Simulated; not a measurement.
# C2H6OS: results and run times by method

C2H6OS has 10 atoms, and is taken here with a charge of +1 and with spin multiplicity 2. A run at the B2GP-PLYP/STO-3G level (30 basis functions) needed 1.6 s, on 2 threads of an Intel Xeon 6975P-C (Granite Rapids). Every run below took under ten seconds.

Neighbour distances include: C–S 1.80 Å, C–O 1.41 Å, C–C 1.51 Å, S–H 1.34 Å. Single points, computed with an electronic-structure code. Settings: unrestricted. Each one ran with 2 threads of an Intel Xeon 6975P-C (Granite Rapids).

| Method | Basis | Energy (hartree) | Wall time | Notes |
| --- | --- | --- | --- | --- |
| SVWN5 | aug-cc-pVTZ (326 functions) | −550.31499 | 8.5 s |  |
| B2GP-PLYP | STO-3G (30 functions) | −546.04121 | 1.6 s | 8 frozen orbitals |

No cost ratio is given, since the runs differ in settings.

The B2GP-PLYP/STO-3G run was launched with `dft run in.yaml --threads 2 --pin off --events-out ev --progress --plain --max-ram 4352MiB`.

Each time is the wall time of a single run on a host shared with other jobs, which makes it rough. The program was a development build of December 2026, and later builds may differ in speed. Unless noted, its times include a search for a lower state from other starts. The results hold for the settings shown, and need not be converged.
